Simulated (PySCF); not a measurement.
The cost of calculations on C15H17BO

C15H17BO (SMILES CC(C)OB(c1ccccc1)c1ccccc1) has 34 atoms, and is taken here as neutral and with spin multiplicity 1. An NMR calculation at the PBE0/pcSseg-2 level (850 basis functions) took 2.3 min in PySCF, on 2 threads of an Arm Neoverse V1. Every run below took under five minutes.

Neighbour distances include: C–O 1.42 Å, B–O 1.36 Å, C–C 1.39 to 1.52 Å, B–C 1.57 to 1.58 Å. NMR calculations, computed with PySCF 2.14.0 (with in-house routines). Settings: pcSseg-2 (850 functions); density fitting. Each run used 2 threads of an Arm Neoverse V1.

Method  Mean C shielding (ppm)  Mean H shielding (ppm)  HOMO–LUMO gap (eV)  Wall time
KT3     69.0                    26.21                   4.19                76 s
PBE0    62.1                    25.92                   5.95                2.3 min

No cost ratio is given, since the runs differ in settings.

Each time is the wall time of a single run on a shared host, where other jobs can slow it. The results hold for the settings shown, and need not be converged.
